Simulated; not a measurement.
# The cost of calculations on C4H5F3

C4H5F3 (SMILES FC1CCC1(F)F) has 12 atoms, and is taken here as neutral and with spin multiplicity 1. A run at the CCSD(T)/def2-TZVPP level (287 basis functions) needed 6.3 min, on 4 threads of an Intel Xeon Platinum 8259CL (Cascade Lake). Every run below took under ten minutes.

Neighbour distances: C–F 1.34 to 1.37 Å, C–C 1.52 to 1.55 Å, C–H 1.09 Å. Single points, computed with an electronic-structure code. Each one ran with 4 threads of an Intel Xeon Platinum 8259CL (Cascade Lake).

| Method | Basis | Energy (hartree) | Correlation energy (hartree) | HOMO–LUMO gap (eV) | Dipole (D) | Wall time | Notes |
| --- | --- | --- | --- | --- | --- | --- | --- |
| LDA | def2-TZVPP (287 functions) | −451.79997 | – | 7.15 | – | 2.0 s |  |
| BLYP-D4 | def2-TZVPP (287 functions) | −455.04577 | – | 7.29 | – | 2.7 s |  |
| B97M-V | def2-TZVPP (287 functions) | −455.02601 | – | 8.05 | – | 11 s |  |
| r²SCAN-D4 | def2-TZVPP (287 functions) | −454.91603 | – | 8.00 | 2.46 | 6.0 s | also forces |
| CAM-B3LYP-D4 | def2-TZVPP (287 functions) | −454.98546 | – | 12.41 | – | 5.5 s |  |
| HSE06-D4 | def2-TZVPP (287 functions) | −454.64623 | – | 9.12 | – | 4.7 s |  |
| PBE0-D4 | def2-TZVPP (287 functions) | −454.66767 | – | 9.91 | – | 4.0 s |  |
| PBE-QIDH | def2-TZVPP (287 functions) | −454.60073 | – | – | – | 8.5 s | 7 frozen orbitals |
| MP2 | def2-QZVPP (549 functions) | −454.39322 | −1.51329 | – | – | 36 s | 7 frozen orbitals |
| RPA@PBE | def2-TZVPP (287 functions) | −454.94929 | −2.16878 | – | – | 8.0 s | 7 frozen orbitals |
| CCSD(T) | def2-TZVPP (287 functions) | −454.34044 | −1.47990 | – | – | 6.3 min | 7 frozen orbitals |

With matching settings and hardware, PBE-QIDH/def2-TZVPP took about 4.2 times as long as LDA/def2-TZVPP, RPA@PBE/def2-TZVPP about 4.0 times and CCSD(T)/def2-TZVPP about 190 times. No ratio to LDA/def2-TZVPP is drawn for r²SCAN-D4/def2-TZVPP or MP2/def2-QZVPP, since the runs differ in settings.

The CCSD(T)/def2-TZVPP run was launched with `dft run in.yaml --threads 4 --pin off --events-out ev --progress --plain --max-ram 11315MiB`.

Times are wall-clock times, each measured once on a host shared with other jobs, which makes it rough. The times of the program are those of a development build of December 2026. Unless noted, its times include a search for a lower state from other starts. The results hold for the settings shown, and need not be converged.
